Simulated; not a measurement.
# The cost of calculations on InSiOBrF

InSiOBrF (SMILES O=[Si](F)[In][Br]) has 5 atoms, and is taken here as neutral and with spin multiplicity 2. A run at the r²SCAN-D4/def2-SVP level (104 basis functions) finished in 4.2 s, on 2 threads of an Intel Xeon Platinum 8259CL (Cascade Lake). Every run below took under a minute.

Neighbour distances: In–Br 2.75 Å, In–Si 3.05 Å, Si–F 1.67 Å, Si–O 1.51 Å. Single points, run with an electronic-structure code. Settings: unrestricted. Each run used 2 threads of an Intel Xeon Platinum 8259CL (Cascade Lake).
- r²SCAN-D4 (def2-SVP, 104 functions; no search from other starts; core potential): 4.2 s; energy −3228.37529 hartree
- HF (STO-3G, 64 functions): 9.9 s; energy −8685.01582 hartree

No cost ratio is given, since the runs differ in settings.

The r²SCAN-D4/def2-SVP run was launched with `dft run input.yaml --threads 2 --pin off --max-ram 4350MiB --events-out events.jsonl --progress --plain --runs-dir runs`.

Times are wall-clock times, each measured once on a shared host, where other jobs can slow it. The program was a development build of December 2026, and later builds may differ in speed. Unless noted, its times include a search for a lower state from other starts. The results hold for the settings shown, and need not be converged.
